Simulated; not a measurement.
# How long does HSE06 take for CuSi27C27?

The system is a supercell of composition CuSi27C27. A run at the HSE06 level (55 atoms, 1×1×1 shifted k mesh) finished in 1.7 min, on 8 threads of an Arm Neoverse V2. Every run below took under five minutes.

Cell: 55 atoms, edges of 9.291 Å, angles of 60°, 10.31 Å³ per atom. Single points with forces, computed with an electronic-structure code. Settings: spin-polarised; total moment held. Hardware for each run: 8 threads of an Arm Neoverse V2.

| Method | Basis | k mesh | Gap (eV) | Largest force (eV/Å) | Net moment (μB) | Wall time |
| --- | --- | --- | --- | --- | --- | --- |
| PBE | PAW (an earlier set), 420 eV | 2×2×2 shifted | none | 0.305 | 1.00 | 29 s |
| r²SCAN | PAW (an earlier set), 500 eV | 1×1×1 shifted | 0.21 | 0.221 | 1.00 | 16 s |
| HSE06 | PAW (an earlier set), 420 eV | 1×1×1 shifted | – | 0.198 | – | 1.7 min |

No ratio to PBE is drawn for r²SCAN or HSE06, since the runs differ in settings. At one k point in this cell, the results of HSE06 may be off.

The HSE06 run was launched with `dft run input.yaml --threads 8 --pin off --max-ram 18841MiB --backend cpu --events-out ev --progress --plain --runs-dir out`.

Times are wall-clock times, each measured once on a host shared with other jobs, which makes it rough. The program was a development build of December 2026, and later builds may differ in speed. With spin, its times can include a search for a lower state. Gaps lie between the cell's highest filled and lowest empty level on the k mesh. The 1×1×1 mesh is coarse, and a denser one would cost more. Results belong to these settings; their convergence is not shown here.
